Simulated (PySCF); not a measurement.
# Timings for C13H16Si: LC-ωPBE and B3LYP

C13H16Si (SMILES C[Si](C)(C)c1ccc2ccccc2c1) has 30 atoms, and is taken here as neutral and with spin multiplicity 1. A run at the B3LYP/6-31G* level (232 basis functions) took 30 s in PySCF, on 1 thread of an AMD EPYC 7B13 (Zen 3). Every run below took under five minutes.

Neighbour distances: Si–C 1.90 to 1.91 Å, C–C 1.37 to 1.42 Å, C–H 1.08 to 1.09 Å. Single points, computed with PySCF 2.14.0 (with in-house routines). Settings: 6-31G* (232 functions); density fitting. Each run used 1 thread of an AMD EPYC 7B13 (Zen 3).
- B3LYP: 30 s; energy −794.55395 hartree, HOMO–LUMO gap 4.77 eV, dipole 0.14 D
- LC-ωPBE: 87 s; energy −794.07631 hartree, HOMO–LUMO gap 9.43 eV, dipole 0.15 D

Each time is the wall time of a single run on a shared host, where other jobs can slow it. The results hold for the settings shown, and need not be converged.
